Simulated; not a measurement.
# Timings for C8H15BrN2: PBE, RPA@PBE and more

C8H15BrN2 (SMILES CCCCn1cc[n+](C)c1.[Br-]) has 26 atoms, and is taken here as neutral and with spin multiplicity 1. A run at the RPA@PBE/def2-SVP level (247 basis functions) took 15 s, on 4 threads of an Arm Neoverse V2, building on an earlier run. Every run below took under a minute.

Neighbour distances: C–N 1.37 to 1.46 Å, C–C 1.37 to 1.53 Å, C–H 1.09 to 1.11 Å. No bond of normal length joins C8H15N2 and Br, which come within 2.60 Å. Single points, computed with an electronic-structure code. Settings: no search from other starts. Each one ran with 4 threads of an Arm Neoverse V2.

| Method | Basis | Energy (hartree) | Correlation energy (hartree) | HOMO–LUMO gap (eV) | Wall time | Notes |
| --- | --- | --- | --- | --- | --- | --- |
| PBE-D4 | def2-SVP (247 functions) | −2996.01434 | – | 3.25 | 3.9 s | started from an earlier run |
| r²SCAN-D4 | def2-TZVP (448 functions) | −2997.43807 | – | 3.65 | 16 s | started from an earlier run |
| HF | 6-31G (147 functions) | −2992.43522 | – | 11.08 | 2.1 s |  |
| B3LYP-D4 | 6-31G (147 functions) | −2997.13307 | – | 4.73 | 3.7 s |  |
| PBE0-D4 | def2-SVP (247 functions) | −2996.15494 | – | 5.13 | 7.5 s | started from an earlier run |
| MP2 | def2-SVP (247 functions) | −2994.04383 | −1.68553 | – | 6.5 s | 19 frozen orbitals; started from an earlier run |
| RPA@PBE | def2-SVP (247 functions) | −2994.93652 | −2.66934 | – | 15 s | 19 frozen orbitals; started from an earlier run |

On like hardware and at like settings, B3LYP-D4/6-31G took about 1.8 times as long as HF/6-31G. No ratio to HF/6-31G is drawn for PBE0-D4/def2-SVP, MP2/def2-SVP or RPA@PBE/def2-SVP, since the runs differ in settings.

The RPA@PBE/def2-SVP run was launched with `dft run in.yaml --threads 4 --pin off --events-out ev --progress --plain --max-ram 6963MiB`.

Times are wall-clock times, each measured once on a host shared with other jobs, which makes it rough. The program was a development build of December 2026, and later builds may differ in speed. The results hold for the settings shown, and need not be converged.
